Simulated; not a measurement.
BaAu2O2: results and run times by method

The system is a periodic cell of composition BaAu2O2. A run at the r²SCAN level (10 atoms, 6×6×6 k mesh) finished in 5.2 min, on 1 thread of an AMD EPYC 9R45 (Zen 5).

Cell: 10 atoms, edges of 6.023, 6.650 and 6.641 Å, angles of 118°, 117° and 90°, 20.15 Å³ per atom. Single points, computed with an electronic-structure code. Settings: a 6×6×6 k mesh; no spin polarisation. Each one ran with 1 thread of an AMD EPYC 9R45 (Zen 5).

Method  Basis        Gap (eV)  Pressure (GPa)  Largest force (eV/Å)  Wall time  Notes
PBE     PAW, 420 eV  1.67      –               –                     28 s       started from an earlier run; also analysis of states
r²SCAN  PAW, 500 eV  1.97      −2.3            0.254                 5.2 min    also forces, stress, bands on a path, DOS, Bader charges, populations and fields on a grid

No cost ratio is given, since the runs differ in settings.

The r²SCAN run was launched with:
    dft run input.yaml --threads 1 --pin off --max-ram 2560MiB --backend cpu --events-out ev --progress --plain --runs-dir out

Times are wall-clock times, each measured once on a shared host, where other jobs can slow it. The times of the program are those of a development build of December 2026. Gaps are read on the k mesh, which can miss the band edges. The results hold for the settings shown, and need not be converged.
